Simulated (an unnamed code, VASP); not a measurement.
# The cost of calculations on NaAsF6

The system is a crystal of composition NaAsF6. A run at the HSE06 level (8 atoms, 4×4×4 k mesh) took 47 s in the unnamed code, on 4 threads of an Arm Neoverse V2.

Cell: 8 atoms, space group Fm-3m, edges of 5.662 Å, angles of 60°, 16.05 Å³ per atom. Single points with forces and stress, run with the unnamed code. Settings: no spin polarisation.
- PBE (plane waves to 420 eV with PAW; 6×6×6 mesh; also bands on a path): 2.4 s on 4 threads of an Arm Neoverse V2; gap 5.64 eV, pressure 4.3 GPa, largest force 0.662 eV/Å
- r²SCAN (plane waves to 500 eV with PAW; 4×4×4 mesh): 3.4 s on 2 threads of an Arm Neoverse V2; gap 6.55 eV, pressure 0.0 GPa, largest force 0.002 eV/Å
- HSE06 (plane waves to 420 eV with PAW; 4×4×4 mesh; also bands on a path): 47 s on 4 threads of an Arm Neoverse V2; gap 8.11 eV, pressure −0.2 GPa, largest force 0.255 eV/Å
- PBE0 (plane waves to 420 eV with PAW; 4×4×4 mesh; also bands on a path): 45 s on 4 threads of an Arm Neoverse V2; gap 8.90 eV, pressure −0.2 GPa, largest force 0.247 eV/Å

No ratio to PBE is drawn for r²SCAN, HSE06 or PBE0, since the runs differ in hardware or settings.

Starting cell: 8 atoms, space group Fm-3m, edges of 5.633 Å, angles of 60°, 15.80 Å³ per atom. Relaxations of cell and atoms, run with VASP 6.6.1. Settings: plane waves to 600 eV with PAW (As, F, Na_pv); no spin polarisation.
- PBEsol (10×10×10 mesh): relaxed volume 16.46 Å³/atom, gap 5.16 eV
- r²SCAN-D4 (6×6×6 mesh): relaxed volume 15.56 Å³/atom, gap 6.41 eV

The HSE06 run was launched with `dft run input.yaml --threads 4 --pin off --max-ram 5529MiB --backend cpu --events-out ev --progress --plain --runs-dir out`.

Each time is the wall time of a single run on a shared host, where other jobs can slow it. The unnamed code was a development build of December 2026, and later builds may differ in speed. Gaps are read on the k mesh, which can miss the band edges. Results belong to these settings; their convergence is not shown here.
